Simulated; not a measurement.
# What PBEsol and HSE06 cost for ScCu31I32

The system is a supercell of composition ScCu31I32 with a charge of +2 per cell. A run at the HSE06 level (64 atoms, 1×1×1 shifted k mesh) finished in 68 s, on one NVIDIA GB200 GPU and 8 threads of an Arm Neoverse V2. Every run below took under five minutes.

Cell: 64 atoms, edges of 11.882 Å, angles of 90°, 26.21 Å³ per atom. Single point with forces, populations and analysis of states, run with an electronic-structure code. Settings: plane waves to 420 eV with PAW; a 1×1×1 shifted k mesh; no spin polarisation; symmetry off. HSE06 took 68 s on one NVIDIA GB200 GPU and 8 threads of an Arm Neoverse V2. Result: gap 1.62 eV, largest force 0.276 eV/Å.

Starting cell: 64 atoms, edges of 11.882 Å, angles of 90°, 26.21 Å³ per atom. Its atoms' positions may differ from those above. Relaxation of the atoms, run with an electronic-structure code. Further output: populations. Settings: plane waves to 420 eV with PAW; a 1×1×1 shifted k mesh; no spin polarisation; symmetry off. PBEsol took 7.9 s on one NVIDIA GB200 GPU and 8 threads of an Arm Neoverse V2. Result: gap 0.71 eV.

The HSE06 run was launched with `dft run in.yaml --threads 8 --pin off --max-ram 118750MiB --runs-dir r --events-out ev --progress --plain --backend cuda --devices 0, --max-vram 170GiB`.

Times are wall-clock times, each measured once on a shared host, where other jobs can slow it. Other jobs may have used the GPU too. The program was a development build of December 2026, and later builds may differ in speed. Gaps lie between the cell's highest filled and lowest empty level on the k mesh. Results belong to these settings; their convergence is not shown here.
